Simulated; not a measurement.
# LiWSbO6: results and run times by method

The system is a periodic cell of composition LiWSbO6. A run at the r²SCAN level (36 atoms, 5×2×5 k mesh) needed 4.2 min, on 1 thread of an Arm Neoverse V2. Every run below took under ten minutes.

Starting cell: 36 atoms, space group Pbcn, edges of 4.666, 17.444 and 4.994 Å, angles of 90°, 11.29 Å³ per atom. Relaxation of the atoms, run with an electronic-structure code. Further output: populations and field gradients. Settings: plane waves to 420 eV with PAW; a 5×2×5 k mesh; no spin polarisation. PBE took 7.1 min on 1 thread of an Arm Neoverse V2. Result: gap 2.55 eV.

Cell: 36 atoms, space group Pbcn, edges of 4.666, 17.444 and 4.994 Å, angles of 90°, 11.29 Å³ per atom. Single point with forces, stress, populations and field gradients, run with an electronic-structure code. Settings: plane waves to 500 eV with PAW; a 5×2×5 k mesh; no spin polarisation. r²SCAN took 4.2 min on 1 thread of an Arm Neoverse V2. Result: gap 3.05 eV, pressure −2.4 GPa, largest force 0.637 eV/Å.

The forces show that the atoms are well away from equilibrium.

The r²SCAN run was launched with `dft run input.yaml --threads 1 --pin off --max-ram 3072MiB --backend cpu --events-out ev --progress --plain --runs-dir out`.

Each time is the wall time of a single run on a host shared with other jobs, which makes it rough. The times of the program are those of a development build of December 2026. Gaps are read on the k mesh, which can miss the band edges. The results hold for the settings shown, and need not be converged.
